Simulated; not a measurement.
# Timings for CHClI: PBE, CCSD(T) and more

CHClI has 4 atoms, and is taken here with a charge of −1 and with spin multiplicity 1. A run at the CCSD(T)/def2-TZVPPD level (164 basis functions) needed 67 s, on 2 threads of an Arm Neoverse V2. Every run below took under five minutes.

Neighbour distances: C–I 1.97 Å, I–H 1.74 Å. No bond of normal length joins Cl and CHI, which come within 2.89 Å. Single points, computed with an electronic-structure code. Settings: def2-TZVPPD (164 functions); core potential. Each run used 2 threads of an Arm Neoverse V2.

| Method | Energy (hartree) | Correlation energy (hartree) | HOMO–LUMO gap (eV) | Wall time | Notes |
| --- | --- | --- | --- | --- | --- |
| PBE-D4 | −796.24177 | – | – | 3.9 s |  |
| r²SCAN-D4 | −796.54067 | – | – | 4.5 s |  |
| B3LYP-D4 | −796.60113 | – | – | 2.8 s |  |
| PBE0-D4 | −796.28929 | – | 2.64 | 2.6 s |  |
| ωB97M-V | −796.41434 | – | – | 13 s |  |
| CCSD(T) | −795.33851 | −0.90307 | – | 67 s | 10 frozen orbitals |

With matching settings and hardware, r²SCAN-D4 took about 1.2 times as long as PBE-D4, ωB97M-V about 3.3 times and CCSD(T) about 17 times.

The CCSD(T) run was launched with `dft run in.yaml --threads 2 --pin off --events-out ev --progress --plain --max-ram 4352MiB`.

Each time is the wall time of a single run on a host shared with other jobs, which makes it rough. The program was a development build of December 2026, and later builds may differ in speed. Unless noted, its times include a search for a lower state from other starts. Results belong to these settings; their convergence is not shown here.
